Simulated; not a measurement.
# Timings for GaPH4Cl2: PBE and B3LYP

GaPH4Cl2 has 8 atoms, and is taken here as neutral and with spin multiplicity 1. A geometry optimisation at the B3LYP-D4/def2-SVP level (106 basis functions) finished in 47 s, on 2 threads of an Arm Neoverse V1. Every run below took under a minute.

Neighbour distances at the start: Ga–Cl 2.15 Å, Ga–H 1.56 Å, P–H 1.43 Å. No bond of normal length joins GaHCl2 and PH3, which come within 1.88 Å. Geometry optimisation, run with an electronic-structure code. Settings: def2-SVP (106 functions). B3LYP-D4 took 47 s on 2 threads of an Arm Neoverse V1. Result: energy −3188.57084 hartree, dipole 1.65 D.

Neighbour distances at the start: Ga–Cl 2.16 Å, Ga–H 1.57 Å, P–H 1.44 Å. No bond of normal length joins GaHCl2 and PH3, which come within 1.87 Å. Geometry optimisation, computed with an electronic-structure code. Settings: def2-SVP (106 functions). PBE took 12 s on 2 threads of an Intel Xeon 6975P-C (Granite Rapids). Result: energy −3187.61683 hartree, dipole 1.76 D.

The B3LYP-D4 run was launched with `dft run input.yaml --threads 2 --pin off --max-ram 3072MiB --backend cpu --events-out ev --progress --plain --runs-dir out`.

Each time is the wall time of a single run on a host shared with other jobs, which makes it rough. The program was a development build of December 2026, and later builds may differ in speed. Unless noted, its times include a search for a lower state from other starts. The results hold for the settings shown, and need not be converged.
